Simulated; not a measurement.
# The cost of calculations on C2H6BrGaO

C2H6BrGaO (SMILES [CH3][Ga]([Br])[CH2]O) has 11 atoms, and is taken here as neutral and with spin multiplicity 1. A run at the CCSD(T)/def2-SVP level (136 basis functions) finished in 37 s, on 2 threads of an Intel Xeon Platinum 8259CL (Cascade Lake). Every run below took under a minute.

Neighbour distances include: Ga–Br 2.36 Å, Ga–C 1.97 to 2.01 Å, C–O 1.41 Å, O–H 0.97 Å. Single points, run with an electronic-structure code. Each one ran with 2 threads of an Intel Xeon Platinum 8259CL (Cascade Lake).
- MP2 (def2-TZVPP, 273 functions; 21 frozen orbitals): 13 s; energy −4650.96620 hartree, correlation energy −1.09373 hartree
- CCSD(T) (def2-SVP, 136 functions; 21 frozen orbitals): 37 s; energy −4650.09310 hartree, correlation energy −0.96727 hartree

No ratio is drawn from the two times, since the runs differ in settings.

The CCSD(T)/def2-SVP run was launched with `dft run input.yaml --threads 2 --pin off --max-ram 5220MiB --events-out events.jsonl --progress --plain --runs-dir runs`.

Times are wall-clock times, each measured once on a host shared with other jobs, which makes it rough. The program was a development build of December 2026, and later builds may differ in speed. Unless noted, its times include a search for a lower state from other starts. Results belong to these settings; their convergence is not shown here.
